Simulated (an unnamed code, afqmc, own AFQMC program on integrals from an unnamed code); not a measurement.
# What PBE cost for YCl2

YCl2 has 3 atoms, and is taken here as neutral and with spin multiplicity 2.

Neighbour distances: Y–Cl 2.42 Å. Single points, computed with the unnamed code. Settings: unrestricted; core potential.

| Method | Basis | Energy (hartree) | Correlation energy (hartree) | Wall time | Hardware | Notes |
| --- | --- | --- | --- | --- | --- | --- |
| PBE | def2-TZVP (114 functions) | −958.51959 | – | 12 s | 1 thread, AMD EPYC 7R13 (Zen 3) |  |
| r²SCAN | def2-TZVP (114 functions) | −958.85017 | – | 32 s | 1 thread, AMD EPYC 7R13 (Zen 3) |  |
| B3LYP | def2-TZVP (114 functions) | −958.93819 | – | 6.0 s | 1 thread, AMD EPYC 7R13 (Zen 3) |  |
| PBE0 | def2-TZVP (114 functions) | −958.57996 | – | 6.0 s | 1 thread, AMD EPYC 7R13 (Zen 3) |  |
| ωB97M-V | def2-TZVP (114 functions) | −958.77294 | – | 27 s | 1 thread, AMD EPYC 7R13 (Zen 3) |  |
| B2PLYP | def2-TZVP (114 functions) | −958.49389 | – | 9.0 s | 1 thread, AMD EPYC 7R13 (Zen 3) | 14 frozen orbitals |
| CCSD(T) | def2-TZVPP (140 functions) | −957.56028 | −0.47277 | 5.5 s | 1 × NVIDIA H100 + 1 thread, AMD EPYC 7R13 (Zen 3) | 14 frozen orbitals |
| CCSD(T) | def2-QZVPP (221 functions) | −957.63208 | −0.51685 | 9.0 s | 1 × NVIDIA H100 + 1 thread, AMD EPYC 7R13 (Zen 3) | 14 frozen orbitals |

No ratio to PBE/def2-TZVP is drawn for the higher levels, because of different hardware or settings or searches for a lower state.

The geometry is the same as above. Single point, computed with afqmc (an in-house AFQMC program). Settings: def2-TZVP (114 functions); unrestricted; 17 correlated electrons; integrals made beforehand. AFQMC/CISD (phaseless, with the CISD trial state; statistical error 0.22 millihartree) result: energy −957.55063 hartree.

Neighbour distances at the start: Y–Cl 2.44 to 2.45 Å. Geometry optimisation, run with the unnamed code. Settings: def2-SVP (67 functions); unrestricted; core potential. PBE0 took 24 s on one NVIDIA H100 GPU and 1 thread of an AMD EPYC 7R13 (Zen 3). Result: energy −958.25980 hartree, dipole 3.20 D.

The AFQMC/CISD/def2-TZVP run was launched with `afqmc ham --method phaseless --trial cisd --walkers 1500 --populations 20 --least-time 60 --time-step 0.005 --steps-per-block 50 --equilibration-blocks 40 --max-blocks 4000 --target-error 0.00024 --factor-cut 1e-05 --start spin_pure --seed 4046 --release-times 0.24,0.51,0.99,1.5 --release-step 0.03 --release-every 4 --taylor-order 6`.

Times are wall-clock times, each measured once on a host shared with other jobs, which makes it rough. Other jobs may have used the GPU too. The times of the unnamed code are those of a development build of December 2026. Unless noted, its times include a search for a lower state from other starts. Results belong to these settings; their convergence is not shown here.
